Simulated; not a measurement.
# How long does CCSD(T) take for GeH3S?

GeH3S (SMILES [S-][GeH3]) has 5 atoms, and is taken here with a charge of −1 and with spin multiplicity 1. A run at the CCSD(T)/def2-TZVPPD level (156 basis functions) needed 29 s, on 2 threads of an Intel Xeon at 2.5 GHz. Every run below took under a minute.

Neighbour distances: Ge–S 2.14 Å, Ge–H 1.57 Å. Single points, run with an electronic-structure code. Settings: def2-TZVPPD (156 functions). Each one ran with 2 threads of an Intel Xeon at 2.5 GHz.

| Method | Energy (hartree) | Correlation energy (hartree) | HOMO–LUMO gap (eV) | Wall time | Notes |
| --- | --- | --- | --- | --- | --- |
| PBE-D4 | −2476.58907 | – | – | 4.9 s |  |
| r²SCAN-D4 | −2477.04239 | – | – | 8.6 s |  |
| B3LYP-D4 | −2477.15553 | – | – | 7.0 s |  |
| PBE0-D4 | −2476.67794 | – | 4.98 | 9.6 s |  |
| ωB97M-V | −2476.92960 | – | – | 17 s |  |
| CCSD(T) | −2475.20818 | −0.50061 | – | 29 s | 14 frozen orbitals |

On like hardware and at like settings, r²SCAN-D4 took about 1.8 times as long as PBE-D4, ωB97M-V about 3.4 times and CCSD(T) about 5.9 times. No ratio to PBE-D4 is drawn for PBE0-D4, because of possibly different loads on the hosts.

The CCSD(T) run was launched with `dft run in.yaml --threads 2 --pin off --events-out ev --progress --plain --max-ram 4352MiB`.

Times are wall-clock times, each measured once on a host shared with other jobs, which makes it rough. The times of the program are those of a development build of December 2026. Unless noted, its times include a search for a lower state from other starts. The results hold for the settings shown, and need not be converged.
